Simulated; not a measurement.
# Timings for C2H8AlClSi: r²SCAN, CCSD(T) and more

C2H8AlClSi (SMILES [CH3][Al]([Cl])[CH2][SiH3]) has 13 atoms, and is taken here as neutral and with spin multiplicity 1. A run at the CCSD(T)/def2-SVP level (122 basis functions) finished in 13 s, on 2 threads of an Intel Xeon Platinum 8259CL (Cascade Lake). Every run below took under a minute.

Neighbour distances include: Al–Cl 2.13 Å, Si–C 1.89 Å, Al–C 1.95 to 1.96 Å, Si–H 1.51 Å. Single points, run with an electronic-structure code. Each run used 2 threads of an Intel Xeon Platinum 8259CL (Cascade Lake).

| Method | Basis | Energy (hartree) | Correlation energy (hartree) | Wall time | Notes |
| --- | --- | --- | --- | --- | --- |
| MP2 | def2-TZVPP (300 functions) | −1071.64892 | −0.74835 | 11 s | 17 frozen orbitals |
| CCSD(T) | def2-SVP (122 functions) | −1071.14101 | −0.67123 | 13 s | 17 frozen orbitals |

No ratio is drawn from the two times, since the runs differ in settings.

Another geometry was used too. Neighbour distances include: Al–Cl 2.04 Å, Si–C 1.91 Å, Al–C 1.99 to 2.00 Å, Si–H 1.47 Å. Single point, computed with an electronic-structure code. Settings: def2-SVP (122 functions); no search from other starts. r²SCAN-D4 took 2.4 s on 2 threads of an Intel Xeon Platinum 8259CL (Cascade Lake). Result: energy −1072.73036 hartree, HOMO–LUMO gap 5.60 eV.

The CCSD(T)/def2-SVP run was launched with `dft run input.yaml --threads 2 --pin off --max-ram 5220MiB --events-out events.jsonl --progress --plain --runs-dir runs`.

Each time is the wall time of a single run on a shared host, where other jobs can slow it. The program was a development build of December 2026, and later builds may differ in speed. Unless noted, its times include a search for a lower state from other starts. Results belong to these settings; their convergence is not shown here.
